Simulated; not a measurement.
# The cost of calculations on CH7AlSi2

CH7AlSi2 (SMILES C[SiH]1[AlH2-][SiH+]1) has 11 atoms, and is taken here as neutral and with spin multiplicity 1. A run at the r²SCAN-D4/def2-SVP level (103 basis functions) took 1.2 s, on 2 threads of an Intel Xeon 6975P-C (Granite Rapids). Every run below took under ten seconds.

Neighbour distances include: Si–Si 2.30 Å, Al–Si 2.44 to 2.61 Å, Si–C 1.91 Å, Si–H 1.50 to 1.52 Å. Single points, computed with an electronic-structure code. Each one ran with 2 threads of an Intel Xeon 6975P-C (Granite Rapids).

| Method | Basis | Energy (hartree) | HOMO–LUMO gap (eV) | Wall time | Notes |
| --- | --- | --- | --- | --- | --- |
| r²SCAN-D4 | def2-SVP (103 functions) | −863.25530 | 2.09 | 1.2 s | no search from other starts |
| HF | STO-3G (39 functions) | −851.57855 | – | 0.14 s |  |

No cost ratio is given, since the runs differ in settings.

The r²SCAN-D4/def2-SVP run was launched with `dft run input.yaml --threads 2 --pin off --max-ram 4350MiB --events-out events.jsonl --progress --plain --runs-dir runs`.

Times are wall-clock times, each measured once on a host shared with other jobs, which makes it rough. The program was a development build of December 2026, and later builds may differ in speed. Unless noted, its times include a search for a lower state from other starts. The results hold for the settings shown, and need not be converged.
